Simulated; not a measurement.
# How long does CCSD(T) take for C2H5ClMg?

C2H5ClMg (SMILES [CH2][Mg]([CH3])[Cl]) has 9 atoms, and is taken here as neutral and with spin multiplicity 3, which need not be its ground state. A run at the CCSD(T)/def2-SVP level (89 basis functions) took 16 s, on 2 threads of an Arm Neoverse V2.

Neighbour distances: Mg–Cl 2.23 Å, Mg–C 2.06 to 2.55 Å, C–H 1.09 to 1.10 Å. Single points, run with an electronic-structure code. Settings: unrestricted. Each one ran with 2 threads of an Arm Neoverse V2.
- MP2 (def2-TZVPP, 206 functions; 8 frozen orbitals): 4.5 s; energy −738.47532 hartree, correlation energy −0.69220 hartree
- CCSD(T) (def2-SVP, 89 functions; 8 frozen orbitals): 16 s; energy −737.94277 hartree, correlation energy −0.47799 hartree

No cost ratio is given, since the runs differ in settings.

The CCSD(T)/def2-SVP run was launched with `dft run input.yaml --threads 2 --pin off --max-ram 5220MiB --events-out events.jsonl --progress --plain --runs-dir runs`.

Times are wall-clock times, each measured once on a host shared with other jobs, which makes it rough. The times of the program are those of a development build of December 2026. Unless noted, its times include a search for a lower state from other starts. The results hold for the settings shown, and need not be converged.
